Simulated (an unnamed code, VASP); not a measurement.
MgSiSe3: PBEsol and r²SCAN

The system is a crystal of composition MgSiSe3. A relaxation of cell and atoms at the r²SCAN+rVV10 level (10 atoms, 8×8×4 k mesh) finished in 5.3 min in the unnamed code, on 4 threads of an Arm Neoverse V1.

Starting cell: 10 atoms, space group Cmcm, edges of 6.285, 6.285 and 9.217 Å, angles of 90°, 90° and 147.3°, 19.70 Å³ per atom. Relaxation of cell and atoms, computed with the unnamed code. Settings: plane waves to 500 eV with PAW; an 8×8×4 k mesh; no spin polarisation. r²SCAN+rVV10 took 5.3 min on 4 threads of an Arm Neoverse V1. Result: relaxed volume 19.97 Å³/atom, no gap.

The cell is the same as at the start above. Single point with forces and stress, run with VASP 6.6.1. Settings: plane waves to 600 eV with PAW (Mg, Se, Si); a 6×6×2 k mesh; no spin polarisation; PBEsol. Result: no gap, pressure 0.1 GPa, largest force 0.026 eV/Å.

The r²SCAN+rVV10 run was launched with:
    dft run input.yaml --threads 4 --pin off --max-ram 4608MiB --backend cpu --events-out ev --progress --plain --runs-dir out

Each time is the wall time of a single run on a host shared with other jobs, which makes it rough. The unnamed code was a development build of December 2026, and later builds may differ in speed. The results hold for the settings shown, and need not be converged.
